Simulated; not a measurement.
# The cost of calculations on CH2ClSiSn

CH2ClSiSn (SMILES [SiH-]=[CH][Sn][Cl]) has 6 atoms, and is taken here with a charge of −1 and with spin multiplicity 1. A run at the r²SCAN-D4/def2-SVPD level (119 basis functions) took 2.5 s, on 2 threads of an Arm Neoverse V2. Every run below took under ten seconds.

Neighbour distances include: Sn–Cl 2.58 Å, Sn–C 2.07 Å, Si–C 1.83 Å, Si–H 1.52 Å. Single points, run with an electronic-structure code. Each one ran with 2 threads of an Arm Neoverse V2.
- r²SCAN-D4 (def2-SVPD, 119 functions; no search from other starts; core potential): 2.5 s; energy −1003.07540 hartree
- HF (STO-3G, 52 functions): 0.54 s; energy −6741.85511 hartree

No cost ratio is given, since the runs differ in settings.

The r²SCAN-D4/def2-SVPD run was launched with `dft run input.yaml --threads 2 --pin off --max-ram 4350MiB --events-out events.jsonl --progress --plain --runs-dir runs`.

Each time is the wall time of a single run on a shared host, where other jobs can slow it. The times of the program are those of a development build of December 2026. Unless noted, its times include a search for a lower state from other starts. Results belong to these settings; their convergence is not shown here.
